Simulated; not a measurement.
# WAu2: results and run times by method

The system is a crystal of composition WAu2. A relaxation of cell and atoms at the r²SCAN level (3 atoms, 12×12×16 k mesh) took 3.1 min, on 1 thread of an Arm Neoverse V1. Every run below took under five minutes.

Starting cell: 3 atoms, space group P6/mmm, edges of 4.647, 4.647 and 2.735 Å, angles of 90°, 90° and 120°, 17.05 Å³ per atom. Relaxation of cell and atoms, run with an electronic-structure code. Settings: plane waves to 500 eV with PAW; a 12×12×16 k mesh; no spin polarisation. r²SCAN took 3.1 min on 1 thread of an Arm Neoverse V1. Result: relaxed volume 16.64 Å³/atom, no gap.

Starting cell: 3 atoms, space group P6/mmm, edges of 4.607, 4.607 and 2.720 Å, angles of 90°, 90° and 120°, 16.66 Å³ per atom. Relaxation of cell and atoms, run with an electronic-structure code. Settings: plane waves to 420 eV with PAW; a 12×12×16 k mesh; no spin polarisation. PBEsol took 2.3 min on 1 thread of an Arm Neoverse N1. Result: relaxed volume 16.35 Å³/atom, no gap.

The r²SCAN run was launched with `dft run input.yaml --threads 1 --pin off --max-ram 2560MiB --backend cpu --events-out ev --progress --plain --runs-dir out`.

Times are wall-clock times, each measured once on a host shared with other jobs, which makes it rough. The program was a development build of December 2026, and later builds may differ in speed. The results hold for the settings shown, and need not be converged.
